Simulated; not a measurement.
# Timings for CH2AlClSi: r²SCAN, CCSD(T) and more

CH2AlClSi (SMILES C=[Si-][Al+][Cl]) has 6 atoms, and is taken here as neutral and with spin multiplicity 1. A run at the CCSD(T)/def2-TZVP level (154 basis functions) finished in 23 s, on 1 thread of an Intel Xeon Platinum 8488C (Sapphire Rapids). Every run below took under a minute.

Neighbour distances: Al–Cl 2.07 Å, Al–Si 2.40 Å, Si–C 1.78 Å, C–H 1.08 Å. Single points, run with an electronic-structure code. Each one ran with 1 thread of an Intel Xeon Platinum 8488C (Sapphire Rapids).
- r²SCAN-D4 (def2-SVP, 78 functions; no search from other starts): 1.5 s; energy −1030.95648 hartree
- HF (STO-3G, 34 functions): 0.18 s; energy −1017.69774 hartree

No ratio is drawn from the two times, since the runs differ in settings.

Another geometry was used too. Neighbour distances: Al–Cl 2.12 Å, Al–Si 2.45 Å, Si–C 1.75 Å, C–H 1.09 to 1.10 Å. Single point, run with an electronic-structure code. Settings: def2-TZVP (154 functions). CCSD(T) (16 frozen orbitals) took 23 s on 1 thread of an Intel Xeon Platinum 8488C (Sapphire Rapids). Result: energy −1029.98736 hartree, correlation energy −0.59517 hartree.

The CCSD(T)/def2-TZVP run was launched with `dft run input.yaml --threads 1 --pin off --max-ram 2610MiB --events-out events.jsonl --progress --plain --runs-dir runs`.

Times are wall-clock times, each measured once on a host shared with other jobs, which makes it rough. The times of the program are those of a development build of December 2026. Unless noted, its times include a search for a lower state from other starts. Results belong to these settings; their convergence is not shown here.
